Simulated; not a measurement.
GaAlSiAsH: results and run times by method

GaAlSiAsH has 5 atoms, and is taken here as neutral and with spin multiplicity 1. A run at the r²SCAN-D4/def2-SVP level (105 basis functions) finished in 2.0 s, on 1 thread of an Intel Xeon 6975P-C (Granite Rapids). Every run below took under ten seconds.

Neighbour distances include: Ga–As 2.57 Å, Si–As 2.58 Å, Al–As 2.39 Å, Ga–Al 2.89 Å. Single points, run with an electronic-structure code. Each one ran with 1 thread of an Intel Xeon 6975P-C (Granite Rapids).

Method     Basis                     Energy (hartree)  HOMO–LUMO gap (eV)  Wall time  Notes
r²SCAN-D4  def2-SVP (105 functions)  −4692.49085       1.33                2.0 s      no search from other starts
HF         STO-3G (55 functions)     −4635.21052       –                   4.2 s

No ratio is drawn from the two times, since the runs differ in settings.

The r²SCAN-D4/def2-SVP run was launched with:
    dft run input.yaml --threads 1 --pin off --max-ram 2610MiB --events-out events.jsonl --progress --plain --runs-dir runs

Times are wall-clock times, each measured once on a host shared with other jobs, which makes it rough. The program was a development build of December 2026, and later builds may differ in speed. Unless noted, its times include a search for a lower state from other starts. Results belong to these settings; their convergence is not shown here.
